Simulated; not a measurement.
# How long does ωB97X-V take for CH4FGeI?

CH4FGeI (SMILES [CH3][GeH]([F])[I]) has 8 atoms, and is taken here as neutral and with spin multiplicity 1. A geometry optimisation at the ωB97X-V/def2-SVP level (106 basis functions) took 94 s, on 1 thread of an Intel Xeon Platinum 8488C (Sapphire Rapids).

Neighbour distances at the start include: Ge–I 2.53 Å, Ge–F 1.76 Å, Ge–C 1.95 Å, Ge–H 1.55 Å. Geometry optimisations, run with an electronic-structure code. Settings: def2-SVP (106 functions); core potential. Each run used 1 thread of an Intel Xeon Platinum 8488C (Sapphire Rapids).

| Method | Energy (hartree) | Dipole (D) | Wall time |
| --- | --- | --- | --- |
| PBE-D4 | −2514.29562 | 2.66 | 16 s |
| ωB97X-V | −2514.52640 | 2.76 | 94 s |

No ratio is drawn from the two times, because of possibly different numbers of steps.

The ωB97X-V run was launched with `dft run input.yaml --threads 1 --pin off --max-ram 2560MiB --backend cpu --events-out ev --progress --plain --runs-dir out`.

Times are wall-clock times, each measured once on a shared host, where other jobs can slow it. The times of the program are those of a development build of December 2026. Unless noted, its times include a search for a lower state from other starts. Results belong to these settings; their convergence is not shown here.
